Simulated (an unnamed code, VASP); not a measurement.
# How long does r²SCAN take for PdCdF6?

The system is a crystal of composition PdCdF6. A relaxation of cell and atoms at the r²SCAN+rVV10 level (8 atoms, 6×6×6 k mesh) finished in 53 s in the unnamed code, on 4 threads of an Intel Xeon 6975P-C (Granite Rapids).

Starting cell: 8 atoms, space group R-3m, edges of 5.386 Å, angles of 107°, 16.27 Å³ per atom. Relaxation of cell and atoms, run with the unnamed code. Settings: plane waves to 500 eV with PAW; a 6×6×6 k mesh; no spin polarisation. r²SCAN+rVV10 took 53 s on 4 threads of an Intel Xeon 6975P-C (Granite Rapids). Result: relaxed volume 11.63 Å³/atom, gap 2.19 eV.

The cell is the same as at the start above. Single point with forces, stress and fields on a grid, run with VASP 6.6.1. Settings: plane waves to 600 eV with PAW (Cd, F, Pd); a 4×4×4 k mesh; no spin polarisation; PBEsol. Result: gap 1.96 eV, pressure 0.2 GPa, largest force 0.072 eV/Å.

The r²SCAN+rVV10 run was launched with `dft run input.yaml --threads 4 --pin off --max-ram 4608MiB --backend cpu --events-out ev --progress --plain --runs-dir out`.

Each time is the wall time of a single run on a host shared with other jobs, which makes it rough. The times of the unnamed code are those of a development build of December 2026. Gaps are read on the k mesh, which can miss the band edges. Results belong to these settings; their convergence is not shown here.
